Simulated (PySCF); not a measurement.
# How long does PBE0 take for C7H10OSi?

C7H10OSi (SMILES Cc1ccc(O[SiH3])cc1) has 19 atoms, and is taken here as neutral and with spin multiplicity 1. An NMR calculation at the PBE0/pcSseg-1 level (210 basis functions) took 58 s in PySCF, on 1 thread of an Arm Neoverse N1. Every run below took under five minutes.

Neighbour distances include: Si–O 1.68 Å, C–O 1.35 Å, C–C 1.39 to 1.50 Å, Si–H 1.49 Å. TDDFT calculation with polarisability, computed with PySCF 2.14.0 (with in-house routines). Settings: def2-SVPD (267 functions); density fitting; continuum solvent, water. ωB97X-D (6 singlets) took 2.1 min on 1 thread of an Arm Neoverse N1. Result: lowest singlet excitation 5.09 eV, HOMO–LUMO gap 9.55 eV.

The geometry is the same as above. NMR calculation, computed with PySCF 2.14.0 (with in-house routines). Settings: pcSseg-1 (210 functions); density fitting; continuum solvent, water. PBE0 took 58 s on 1 thread of an Arm Neoverse N1. Result: mean C shielding 65.5 ppm, mean H shielding 26.10 ppm, HOMO–LUMO gap 6.17 eV.

Times are wall-clock times, each measured once on a shared host, where other jobs can slow it. The results hold for the settings shown, and need not be converged.
